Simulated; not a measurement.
# How long does CCSD(T) take for C4H13AlOSi?

C4H13AlOSi has 20 atoms, and is taken here as neutral and with spin multiplicity 1. A run at the CCSD(T)/def2-TZVPP level needed 23 s, on one NVIDIA H100 GPU and 4 threads of an AMD EPYC 7R13 (Zen 3). Every run below took under a minute.

Neighbour distances include: Si–O 1.64 Å, Al–O 1.71 Å, Al–C 1.96 Å, C–C 1.53 Å. Single points, computed with an electronic-structure code. Settings: def2-TZVPP.

| Method | Energy (hartree) | Dipole (D) | Wall time | Hardware | Notes |
| --- | --- | --- | --- | --- | --- |
| LDA | −763.31202 | 1.34 | 4.3 s | 8 threads, Intel Xeon Platinum 8259CL (Cascade Lake) | also forces |
| PBE-D4 | −767.01723 | 1.38 | 4.6 s | 8 threads, Intel Xeon Platinum 8259CL (Cascade Lake) | also forces |
| B97M-V | −767.46310 | 1.51 | 15 s | 8 threads, Intel Xeon Platinum 8259CL (Cascade Lake) | also forces |
| r²SCAN-D4 | −767.42353 | 1.36 | 8.3 s | 8 threads, Intel Xeon Platinum 8259CL (Cascade Lake) | also forces |
| B3LYP-D4 | −767.69795 | 1.32 | 11 s | 8 threads, Intel Xeon Platinum 8259CL (Cascade Lake) | also forces |
| PBE0-D4 | −767.10333 | 1.35 | 11 s | 8 threads, Intel Xeon Platinum 8259CL (Cascade Lake) | also forces |
| ωB97M-V | −767.44933 | 1.34 | 19 s | 8 threads, Intel Xeon Platinum 8259CL (Cascade Lake) | also forces |
| B2PLYP | −767.17135 | – | 12 s | 8 threads, Intel Xeon Platinum 8259CL (Cascade Lake) |  |
| MP2 | −766.12697 | – | 11 s | 8 threads, Intel Xeon Platinum 8259CL (Cascade Lake) |  |
| CCSD(T) | −766.24862 | – | 23 s | 1 × NVIDIA H100 + 4 threads, AMD EPYC 7R13 (Zen 3) |  |

On like hardware and at like settings, r²SCAN-D4 took about 1.8 times as long as PBE-D4, and ωB97M-V about 4.1 times. No ratio to PBE-D4 is drawn for B2PLYP, MP2 or CCSD(T), since the runs differ in hardware or settings.

The MP2 run was launched with `dft run input.yaml --threads 8 --pin off --max-ram 24576MiB --backend cpu --events-out ev --progress --plain --runs-dir out`.

Times are wall-clock times, each measured once on a shared host, where other jobs can slow it. Other jobs may have used the GPU too. The program was a development build of December 2026, and later builds may differ in speed. Unless noted, its times include a search for a lower state from other starts. Results belong to these settings; their convergence is not shown here.
